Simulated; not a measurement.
# CH6ClGaSn at 2 levels of theory: results, times and hardware

CH6ClGaSn has 10 atoms, and is taken here as neutral and with spin multiplicity 1. A run at the r²SCAN-D4/def2-SVP level (120 basis functions) took 1.4 s, on 2 threads of an Intel Xeon 6975P-C (Granite Rapids). Every run below took under ten seconds.

Neighbour distances include: Sn–Cl 2.46 Å, Ga–Cl 2.34 Å, Ga–C 2.01 Å, Sn–H 1.93 Å. Single points, computed with an electronic-structure code. Each run used 2 threads of an Intel Xeon 6975P-C (Granite Rapids).
- r²SCAN-D4 (def2-SVP, 120 functions; no search from other starts; core potential): 1.4 s; energy −2640.66787 hartree, HOMO–LUMO gap 1.65 eV
- HF (STO-3G, 65 functions): 0.60 s; energy −8359.63599 hartree

No cost ratio is given, since the runs differ in settings.

The r²SCAN-D4/def2-SVP run was launched with `dft run input.yaml --threads 2 --pin off --max-ram 4350MiB --events-out events.jsonl --progress --plain --runs-dir runs`.

Each time is the wall time of a single run on a shared host, where other jobs can slow it. The times of the program are those of a development build of December 2026. Unless noted, its times include a search for a lower state from other starts. The results hold for the settings shown, and need not be converged.
